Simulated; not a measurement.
# The cost of calculations on SnGe3

The system is a periodic cell of composition SnGe3. A run at the HSE06 level (64 atoms, 1×1×1 shifted k mesh) took 1.9 min, on one NVIDIA H100 GPU and 4 threads of an AMD EPYC 7R13 (Zen 3). Every run below took under five minutes.

Cell: 64 atoms, space group P1, edges of 11.806 Å, angles of 90°, 25.71 Å³ per atom. Single point with forces, populations and analysis of states, computed with an electronic-structure code. Settings: plane waves to 420 eV with PAW; a 1×1×1 shifted k mesh; no spin polarisation; symmetry off. HSE06 took 1.9 min on one NVIDIA H100 GPU and 4 threads of an AMD EPYC 7R13 (Zen 3). Result: largest force 0.346 eV/Å.

At one k point in this cell, the results of HSE06 may be off.

Starting cell: 64 atoms, space group P1, edges of 11.783 Å, angles of 90°, 25.56 Å³ per atom. Relaxation of the atoms and part of the cell, computed with an electronic-structure code. Further output: populations. Settings: plane waves to 420 eV with PAW; a 1×1×1 shifted k mesh; no spin polarisation; symmetry off. PBEsol took 13 s on one NVIDIA H100 GPU and 4 threads of an AMD EPYC 7R13 (Zen 3). Result: relaxed volume 25.71 Å³/atom, no gap.

The HSE06 run was launched with `dft run in.yaml --threads 4 --pin off --max-ram 42750MiB --runs-dir r --events-out ev --progress --plain --backend cuda --devices 0, --max-vram 37GiB`.

Times are wall-clock times, each measured once on a shared host, where other jobs can slow it. Other jobs may have used the GPU too. The program was a development build of December 2026, and later builds may differ in speed. The 1×1×1 mesh is coarse, and a denser one would cost more. Results belong to these settings; their convergence is not shown here.
